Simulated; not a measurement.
# What MP2 and CCSD(T) cost for C5H6AlN

C5H6AlN has 13 atoms, and is taken here as neutral and with spin multiplicity 1. A run at the CCSD(T)/def2-SVP level (132 basis functions) finished in 8.1 s, on 2 threads of an AMD EPYC 9R45 (Zen 5). Every run below took under ten seconds.

Neighbour distances include: Al–C 2.00 to 2.46 Å, C–N 1.16 Å, C–C 1.29 to 1.45 Å, Al–H 1.57 Å. Single points, run with an electronic-structure code. Each one ran with 2 threads of an AMD EPYC 9R45 (Zen 5).

| Method | Basis | Energy (hartree) | Correlation energy (hartree) | Wall time | Notes |
| --- | --- | --- | --- | --- | --- |
| MP2 | def2-TZVPP (312 functions) | −490.29704 | −1.06069 | 4.5 s | 11 frozen orbitals |
| CCSD(T) | def2-SVP (132 functions) | −489.83073 | −0.96141 | 8.1 s | 11 frozen orbitals |

No ratio is drawn from the two times, since the runs differ in settings.

The CCSD(T)/def2-SVP run was launched with `dft run input.yaml --threads 2 --pin off --max-ram 5220MiB --events-out events.jsonl --progress --plain --runs-dir runs`.

Times are wall-clock times, each measured once on a shared host, where other jobs can slow it. The times of the program are those of a development build of December 2026. Unless noted, its times include a search for a lower state from other starts. Results belong to these settings; their convergence is not shown here.
